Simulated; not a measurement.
# Timings for B13N13H30: PBE and PBE0

B13N13H30 has 56 atoms, and is taken here as neutral and with spin multiplicity 3, which need not be its ground state. A run at the PBE0-D4/def2-TZVP level (986 basis functions) took 21 s, on one NVIDIA H100 GPU and 2 threads of an AMD EPYC 7R13 (Zen 3).

Neighbour distances: B–N 1.54 to 1.60 Å, N–H 1.03 Å, B–H 1.22 to 1.23 Å. Single points, computed with an electronic-structure code. Settings: def2-TZVP (986 functions); unrestricted; no search from other starts; density fitting. Hardware for each run: one NVIDIA H100 GPU and 2 threads of an AMD EPYC 7R13 (Zen 3).

| Method | Energy (hartree) | Wall time | Notes |
| --- | --- | --- | --- |
| PBE-D4 | −1052.78438 | 16 s | started from an earlier run |
| PBE0-D4 | −1052.90897 | 21 s |  |

No cost ratio is given, since the runs differ in settings.

The PBE0-D4 run was launched with `dft run in.yaml --threads 2 --pin off --events-out ev --progress --plain --max-ram 22528MiB --backend cuda --devices 0, --max-vram 18GiB`.

Each time is the wall time of a single run on a host shared with other jobs, which makes it rough. Other jobs may have used the GPU too. The times of the program are those of a development build of December 2026. Results belong to these settings; their convergence is not shown here.
